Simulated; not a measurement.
How long does PBE0 take for VH3O4?

VH3O4 has 8 atoms, and is taken here with a charge of +1 and with spin multiplicity 2. A run at the PBE0-D4/def2-TZVP level (187 basis functions) took 12 s, on 4 threads of an Arm Neoverse V2, building on an earlier run. Every run below took under a minute.

Neighbour distances: V–O 1.56 to 2.04 Å, O–O 1.47 Å, V–H 1.61 Å, O–H 0.97 to 0.98 Å. Single points, computed with an electronic-structure code. Settings: def2-TZVP (187 functions); unrestricted; no search from other starts; started from an earlier run. Hardware for each run: 4 threads of an Arm Neoverse V2.

Method     Energy (hartree)  Wall time
PBE-D4     −1245.98093       3.7 s
r²SCAN-D4  −1246.31069       9.5 s
PBE0-D4    −1245.90299       12 s

No ratio to PBE-D4 is drawn for r²SCAN-D4 or PBE0-D4, because of a start from an earlier run.

The PBE0-D4 run was launched with:
    dft run in.yaml --threads 4 --pin off --events-out ev --progress --plain --max-ram 3916MiB

Each time is the wall time of a single run on a shared host, where other jobs can slow it. The program was a development build of December 2026, and later builds may differ in speed. The results hold for the settings shown, and need not be converged.
